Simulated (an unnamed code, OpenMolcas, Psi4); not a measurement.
# How long does CCSD(T) take for C2HF2?

C2HF2 has 5 atoms, and is taken here with a charge of +1 and with spin multiplicity 1. A run at the CCSD(T)/aug-cc-pVDZ level (101 basis functions) finished in 38 s in the unnamed code, on 1 thread of an Arm Neoverse V2.

Neighbour distances: C–F 1.31 to 1.32 Å, C–C 1.30 Å, C–H 1.07 Å. Single points, computed with the unnamed code. Settings: aug-cc-pVDZ (101 functions). Each one ran with 1 thread of an Arm Neoverse V2.

| Method | Energy (hartree) | Correlation energy (hartree) | HOMO–LUMO gap (eV) | Wall time | Notes |
| --- | --- | --- | --- | --- | --- |
| BLYP | −275.96622 | – | 0.19 | 6.0 s |  |
| PBE | −275.71853 | – | 0.11 | 5.4 s |  |
| r²SCAN | −275.86615 | – | 0.78 | 11 s |  |
| HF | −274.72110 | – | 11.21 | 2.8 s |  |
| B3LYP | −275.99254 | – | 2.32 | 7.5 s |  |
| PBE0 | −275.71080 | – | 2.82 | 6.9 s |  |
| ωB97M-V | −275.92273 | – | 7.64 | 55 s |  |
| B2PLYP | −275.78130 | – | – | 11 s | 4 frozen orbitals |
| MP2 | −275.34370 | −0.62260 | – | 3.6 s | 4 frozen orbitals |
| RPA@PBE | −275.64392 | −0.98880 | – | 16 s | 4 frozen orbitals |
| CCSD(T) | −275.38968 | −0.66859 | – | 38 s | 4 frozen orbitals |

At the same numerical settings on the same kind of machine, MP2 took about 1.3 times as long as HF. No ratio to HF is drawn for the other higher levels, because of different settings or searches for a lower state. MP2 gives 93 % of the correlation energy of CCSD(T).

The geometry is the same as above. Single points, computed with Psi4 1.11. Settings: aug-cc-pVDZ (101 functions).

| Method | Energy (hartree) | Correlation energy (hartree) | HOMO–LUMO gap (eV) | Hardware | Notes |
| --- | --- | --- | --- | --- | --- |
| BLYP | −275.96622 | – | 0.19 | 1 thread, AMD EPYC 7R43 (Zen 3) |  |
| TPSS | −276.03095 | – | 0.42 | 1 thread, AMD EPYC 7R43 (Zen 3) |  |
| HF | −274.72110 | – | 11.21 | 1 thread, Intel Xeon Platinum 8375C (Ice Lake) | also forces |
| ωB97M-V | −275.92273 | – | 7.64 | 1 thread, AMD EPYC 7R43 (Zen 3) |  |
| B2PLYP | −275.78132 | – | – | 1 thread, AMD EPYC 9R45 (Zen 5) | 4 frozen orbitals; density fitting for correlation |
| MP2 | −275.34370 | −0.62260 | – | 1 thread, Intel Xeon Platinum 8375C (Ice Lake) | 4 frozen orbitals |
| MP3 | −275.35550 | −0.63441 | – | 1 thread, Intel Xeon Platinum 8259CL (Cascade Lake) | 4 frozen orbitals |
| CCSD | −275.36798 | −0.64688 | – | 1 thread, AMD EPYC 7R43 (Zen 3) | 4 frozen orbitals |

MP2 gives 96 % of the correlation energy of CCSD.

The geometry is the same as above. Single points, run with OpenMolcas 26.06. Settings: aug-cc-pVDZ (101 functions). Hardware for each run: 1 thread of an AMD EPYC 7R43 (Zen 3).

| Method | Energy (hartree) | Correlation energy (hartree) | HOMO–LUMO gap (eV) | Notes |
| --- | --- | --- | --- | --- |
| PBE | −275.71853 | – | 0.11 |  |
| r²SCAN | −275.86615 | – | 0.78 |  |
| HF | −274.72110 | – | 11.21 |  |
| B3LYP | −275.99254 | – | 2.32 |  |
| B2PLYP | −275.78130 | – | – | 4 frozen orbitals |
| MP2 | −275.34370 | −0.62260 | – | 4 frozen orbitals |
| CCSD(T) | −275.38968 | −0.66859 | – | 4 frozen orbitals; Cholesky decomposition |

The CCSD(T) (unnamed code) run was launched with `dft run job.yaml --threads 1 --pin off --max-ram 3480MiB --events-out events.jsonl --progress --plain --runs-dir runs`.

Times are wall-clock times, each measured once on a shared host, where other jobs can slow it. The times of the unnamed code are those of a development build of December 2026. Unless noted, its times include a search for a lower state from other starts. The results hold for the settings shown, and need not be converged.
